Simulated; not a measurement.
# C4H6CrS4 at 4 levels of theory: results, times and hardware

C4H6CrS4 has 15 atoms, and is taken here with a charge of +2 and with spin multiplicity 3, which need not be its ground state. A run at the CCSD(T)/6-31G level (129 basis functions) took 53 s, on 8 threads of an AMD EPYC 9R45 (Zen 5).

Neighbour distances: Cr–S 2.31 to 2.37 Å, C–S 1.68 to 1.71 Å, C–C 1.47 Å, C–H 1.09 Å. Single points, run with an electronic-structure code. Settings: 6-31G (129 functions); unrestricted. Each one ran with 8 threads of an AMD EPYC 9R45 (Zen 5).

| Method | Energy (hartree) | Correlation energy (hartree) | Wall time | Notes |
| --- | --- | --- | --- | --- |
| MP2 | −2788.10221 | −0.67626 | 23 s | 29 frozen orbitals |
| CCSD | −2788.21940 | −0.79345 | 45 s | 29 frozen orbitals |
| CCSD(T) | −2788.26234 | −0.83639 | 53 s | 29 frozen orbitals |

No ratio to MP2 is drawn for CCSD or CCSD(T), because of searches for a lower state. ⟨S²⟩ of the unrestricted determinant reaches 4.58, against 2.00 for a pure spin state. MP2 gives 81 % of the correlation energy of CCSD(T). The T1 diagnostic reaches 0.092, so coupled cluster is less dependable here than usual.

Another geometry was used too. Neighbour distances: Cr–S 2.31 to 2.38 Å, C–S 1.69 to 1.71 Å, C–C 1.48 Å, C–H 1.10 to 1.11 Å. Single point, run with an electronic-structure code. Settings: def2-SVPD (270 functions); unrestricted. PBE0 took 90 s on 8 threads of an Intel Xeon Platinum 8488C (Sapphire Rapids). Result: energy −2790.96496 hartree.

⟨S²⟩ of the unrestricted determinant reaches 3.20, against 2.00 for a pure spin state.

The CCSD(T)/6-31G run was launched with `dft run in.yaml --threads 8 --pin off --max-ram 17400MiB --events-out events.jsonl --progress --plain --runs-dir runs`.

Times are wall-clock times, each measured once on a host shared with other jobs, which makes it rough. The program was a development build of December 2026, and later builds may differ in speed. Unless noted, its times include a search for a lower state from other starts. Results belong to these settings; their convergence is not shown here.
